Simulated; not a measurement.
# The cost of calculations on W31CuSe63

The system is a supercell of composition W31CuSe63 with a charge of −1 per cell. A run at the HSE06 level (95 atoms, 1×1×1 shifted k mesh) took 77 s, on one NVIDIA H100 GPU and 4 threads of an AMD EPYC 7R13 (Zen 3), building on an earlier run. Every run below took under five minutes.

Cell: 95 atoms, edges of 13.000, 13.000 and 12.826 Å, angles of 90°, 90° and 120°, 19.76 Å³ per atom. Single points with forces, run with an electronic-structure code. Settings: no spin polarisation. Each one ran with one NVIDIA H100 GPU and 4 threads of an AMD EPYC 7R13 (Zen 3).

| Method | Basis | k mesh | Gap (eV) | Largest force (eV/Å) | Wall time | Notes |
| --- | --- | --- | --- | --- | --- | --- |
| PBE | PAW (an earlier set), 420 eV | 2×2×2 shifted | 0.27 | 0.141 | 32 s | started from an earlier run; also populations and analysis of states |
| r²SCAN | PAW (an earlier set), 500 eV | 1×1×1 shifted | 0.36 | 0.465 | 9.1 s |  |
| HSE06 | PAW (an earlier set), 420 eV | 1×1×1 shifted | 0.66 | 0.731 | 77 s | started from an earlier run; also populations and analysis of states |

No ratio to PBE is drawn for r²SCAN or HSE06, since the runs differ in settings.

Times are wall-clock times, each measured once on a host shared with other jobs, which makes it rough. Other jobs may have used the GPU too. The times of the program are those of a development build of December 2026. Gaps lie between the cell's highest filled and lowest empty level on the k mesh. Results belong to these settings; their convergence is not shown here.
